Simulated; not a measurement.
# Timings for CH3FN2Si: LDA, CCSD(T) and more

CH3FN2Si (SMILES N[SiH]1N=C1F) has 8 atoms, and is taken here as neutral and with spin multiplicity 1. A run at the CCSD(T)/def2-TZVPP level (208 basis functions) needed 36 s, on 2 threads of an Intel Xeon 6975P-C (Granite Rapids). Every run below took under a minute.

Neighbour distances include: Si–N 1.68 to 1.77 Å, Si–C 1.76 Å, C–F 1.32 Å, C–N 1.27 Å. Single points, computed with an electronic-structure code. Each run used 2 threads of an Intel Xeon 6975P-C (Granite Rapids).

| Method | Basis | Energy (hartree) | Correlation energy (hartree) | HOMO–LUMO gap (eV) | Dipole (D) | Wall time | Notes |
| --- | --- | --- | --- | --- | --- | --- | --- |
| LDA | def2-TZVPP (208 functions) | −535.82634 | – | 4.18 | – | 0.80 s |  |
| revPBE-D4 | def2-TZVPP (208 functions) | −538.73581 | – | 4.30 | – | 1.3 s |  |
| B97M-V | def2-TZVPP (208 functions) | −538.72777 | – | 4.91 | – | 4.1 s |  |
| r²SCAN-D4 | def2-TZVPP (208 functions) | −538.70751 | – | 4.74 | 4.11 | 2.5 s | also forces |
| HSE06-D4 | def2-TZVPP (208 functions) | −538.45152 | – | 5.90 | – | 2.0 s |  |
| PBE0-D4 | def2-TZVPP (208 functions) | −538.46960 | – | 6.69 | – | 1.8 s |  |
| ωB97X-V | def2-TZVPP (208 functions) | −538.72666 | – | 11.31 | – | 4.6 s |  |
| B2PLYP | def2-TZVPP (208 functions) | −538.56647 | – | – | – | 3.3 s | 9 frozen orbitals |
| MP2 | def2-QZVPP (388 functions) | −537.99783 | −0.98951 | – | – | 14 s | 9 frozen orbitals |
| RPA@PBE | def2-TZVPP (208 functions) | −538.36008 | −1.43578 | – | – | 3.1 s | 9 frozen orbitals |
| CCSD(T) | def2-TZVPP (208 functions) | −537.96258 | −0.97507 | – | – | 36 s | 9 frozen orbitals |

With matching settings and hardware, B2PLYP/def2-TZVPP took about 2.5 times as long as revPBE-D4/def2-TZVPP, RPA@PBE/def2-TZVPP about 2.4 times and CCSD(T)/def2-TZVPP about 28 times. No ratio to revPBE-D4/def2-TZVPP is drawn for r²SCAN-D4/def2-TZVPP or MP2/def2-QZVPP, since the runs differ in settings.

The CCSD(T)/def2-TZVPP run was launched with `dft run in.yaml --threads 2 --pin off --events-out ev --progress --plain --max-ram 4352MiB`.

Times are wall-clock times, each measured once on a shared host, where other jobs can slow it. The program was a development build of December 2026, and later builds may differ in speed. Unless noted, its times include a search for a lower state from other starts. The results hold for the settings shown, and need not be converged.
